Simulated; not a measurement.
# What HF and r²SCAN cost for C5H7BrF2

C5H7BrF2 (SMILES CC(=CC(F)F)CBr) has 15 atoms, and is taken here as neutral and with spin multiplicity 1. A run at the r²SCAN-D4/def2-SVP level (165 basis functions) finished in 2.3 s, on 4 threads of an Arm Neoverse V2. Every run below took under ten seconds.

Neighbour distances: C–Br 1.97 Å, C–F 1.35 to 1.36 Å, C–C 1.33 to 1.50 Å, C–H 1.08 to 1.10 Å. Single points, computed with an electronic-structure code. Each one ran with 4 threads of an Arm Neoverse V2.
- r²SCAN-D4 (def2-SVP, 165 functions; no search from other starts): 2.3 s; energy −2967.75140 hartree
- HF (STO-3G, 60 functions): 0.24 s; energy −2931.81795 hartree

No ratio is drawn from the two times, since the runs differ in settings.

The r²SCAN-D4/def2-SVP run was launched with `dft run input.yaml --threads 4 --pin off --max-ram 7830MiB --events-out events.jsonl --progress --plain --runs-dir runs`.

Times are wall-clock times, each measured once on a host shared with other jobs, which makes it rough. The times of the program are those of a development build of December 2026. Unless noted, its times include a search for a lower state from other starts. The results hold for the settings shown, and need not be converged.
